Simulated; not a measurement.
# Al3H6F3 at 2 levels of theory: results, times and hardware

Al3H6F3 has 12 atoms, and is taken here as neutral and with spin multiplicity 3, which need not be its ground state. A run at the r²SCAN-D4/def2-SVP level (126 basis functions) needed 2.8 s, on 2 threads of an AMD EPYC 9R45 (Zen 5). Every run below took under ten seconds.

Neighbour distances: Al–Al 2.61 Å, Al–F 1.76 to 1.89 Å, Al–H 1.54 to 1.59 Å. Single points, computed with an electronic-structure code. Settings: unrestricted. Each run used 2 threads of an AMD EPYC 9R45 (Zen 5).
- r²SCAN-D4 (def2-SVP, 126 functions; no search from other starts): 2.8 s; energy −1029.85357 hartree
- HF (STO-3G, 48 functions): 1.1 s; energy −1014.63834 hartree

No cost ratio is given, since the runs differ in settings.

The r²SCAN-D4/def2-SVP run was launched with `dft run input.yaml --threads 2 --pin off --max-ram 4350MiB --events-out events.jsonl --progress --plain --runs-dir runs`.

Times are wall-clock times, each measured once on a host shared with other jobs, which makes it rough. The program was a development build of December 2026, and later builds may differ in speed. Unless noted, its times include a search for a lower state from other starts. The results hold for the settings shown, and need not be converged.
